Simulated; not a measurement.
How long does CCSD(T) take for CH2NNa?

CH2NNa has 5 atoms, and is taken here as neutral and with spin multiplicity 1. A run at the CCSD(T)/def2-TZVPP level (122 basis functions) finished in 9.5 s, on 2 threads of an Arm Neoverse V2. Every run below took under ten seconds.

Neighbour distances: Na–N 2.06 Å, C–N 1.24 Å, C–H 1.12 Å. Single points, computed with an electronic-structure code. Settings: def2-TZVPP (122 functions). Hardware for each run: 2 threads of an Arm Neoverse V2.

Method     Energy (hartree)  Correlation energy (hartree)  HOMO–LUMO gap (eV)  Wall time  Notes
PBE-D4     −256.11613        –                             –                   1.8 s
r²SCAN-D4  −256.26103        –                             –                   2.7 s
B3LYP-D4   −256.36938        –                             –                   1.4 s
PBE0-D4    −256.13108        –                             2.12                1.4 s
ωB97M-V    −256.29463        –                             –                   5.5 s
CCSD(T)    −255.90296        −0.57742                      –                   9.5 s      3 frozen orbitals

On like hardware and at like settings, r²SCAN-D4 took about 1.5 times as long as PBE-D4, ωB97M-V about 3.1 times and CCSD(T) about 5.4 times.

The CCSD(T) run was launched with:
    dft run in.yaml --threads 2 --pin off --events-out ev --progress --plain --max-ram 4352MiB

Times are wall-clock times, each measured once on a host shared with other jobs, which makes it rough. The times of the program are those of a development build of December 2026. Unless noted, its times include a search for a lower state from other starts. The results hold for the settings shown, and need not be converged.
